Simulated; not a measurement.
TiH3S3F at 12 levels of theory: results, times and hardware

TiH3S3F (SMILES [F][Ti]([SH])([SH])[SH]) has 8 atoms, and is taken here as neutral and with spin multiplicity 1. A run at the CCSD(T)/def2-TZVPP level (263 basis functions) needed 3.0 min, on 4 threads of an Intel Xeon Platinum 8488C (Sapphire Rapids). Every run below took under five minutes.

Neighbour distances: Ti–S 2.28 Å, Ti–F 1.74 Å, S–H 1.35 Å. Single points, run with an electronic-structure code. Hardware for each run: 4 threads of an Intel Xeon Platinum 8488C (Sapphire Rapids).

Method     Basis                       Energy (hartree)  Correlation energy (hartree)  HOMO–LUMO gap (eV)  Dipole (D)  Wall time  Notes
BLYP-D4    def2-TZVPP (263 functions)  −2146.02904       –                             2.73                –           2.0 s
revPBE-D4  def2-TZVPP (263 functions)  −2145.66510       –                             2.79                –           2.1 s
B97M-V     def2-TZVPP (263 functions)  −2145.43234       –                             3.17                –           7.0 s
r²SCAN-D4  def2-TZVPP (263 functions)  −2145.84415       –                             3.09                2.09        4.4 s      also forces
BHLYP-D4   def2-TZVPP (263 functions)  −2145.88863       –                             6.90                –           4.1 s
HSE06-D4   def2-TZVPP (263 functions)  −2145.23122       –                             4.04                –           4.2 s
PBE0-D4    def2-TZVPP (263 functions)  −2145.26570       –                             4.82                –           3.9 s
B2PLYP     def2-TZVPP (263 functions)  −2145.38345       –                             –                   –           6.5 s      21 frozen orbitals
MP2        def2-QZVPP (450 functions)  −2143.83187       −1.34210                      –                   –           19 s       21 frozen orbitals
RPA@PBE    def2-TZVPP (263 functions)  −2144.28986       −1.97813                      –                   –           5.0 s      21 frozen orbitals
CCSD(T)    def2-TZVPP (263 functions)  −2143.77893       −1.34238                      –                   –           3.0 min    21 frozen orbitals

With matching settings and hardware, B2PLYP/def2-TZVPP took about 3.2 times as long as BLYP-D4/def2-TZVPP, RPA@PBE/def2-TZVPP about 2.4 times and CCSD(T)/def2-TZVPP about 87 times. No ratio to BLYP-D4/def2-TZVPP is drawn for r²SCAN-D4/def2-TZVPP or MP2/def2-QZVPP, since the runs differ in settings.

Another geometry was used too. Neighbour distances: Ti–S 2.27 Å, Ti–F 1.75 Å, S–H 1.35 Å. Single points, computed with an electronic-structure code.

Method   Basis                       Energy (hartree)  Correlation energy (hartree)  HOMO–LUMO gap (eV)  Dipole (D)  Wall time  Hardware                                            Notes
PBE-D4   def2-TZVPP (263 functions)  −2145.17961       –                             2.92                0.94        6.5 s      2 threads, AMD EPYC 7R13 (Zen 3)                    also forces
MP2      def2-QZVPP (450 functions)  −2143.83639       −1.34353                      –                   –           3.3 s      1 × NVIDIA H100 + 2 threads, AMD EPYC 7R13 (Zen 3)  21 frozen orbitals
CCSD(T)  def2-TZVPP (263 functions)  −2143.78252       −1.34286                      –                   –           5.5 s      1 × NVIDIA H100 + 2 threads, AMD EPYC 7R13 (Zen 3)  21 frozen orbitals

No ratio to PBE-D4/def2-TZVPP is drawn for MP2/def2-QZVPP or CCSD(T)/def2-TZVPP, since the runs differ in hardware and settings.

Neighbour distances at the start: Ti–S 2.29 Å, Ti–F 1.71 Å, S–H 1.34 Å. Geometry optimisation, computed with an electronic-structure code. Settings: def2-TZVP (205 functions). PBE0-D4 took 15 s on one NVIDIA H100 GPU and 2 threads of an AMD EPYC 7R13 (Zen 3). Result: energy −2145.26417 hartree, dipole 0.93 D.

The CCSD(T)/def2-TZVPP (CPU) run was launched with:
    dft run in.yaml --threads 4 --pin off --events-out ev --progress --plain --max-ram 10444MiB

Times are wall-clock times, each measured once on a shared host, where other jobs can slow it. Other jobs may have used the GPU too. The times of the program are those of a development build of December 2026. Unless noted, its times include a search for a lower state from other starts. The results hold for the settings shown, and need not be converged.
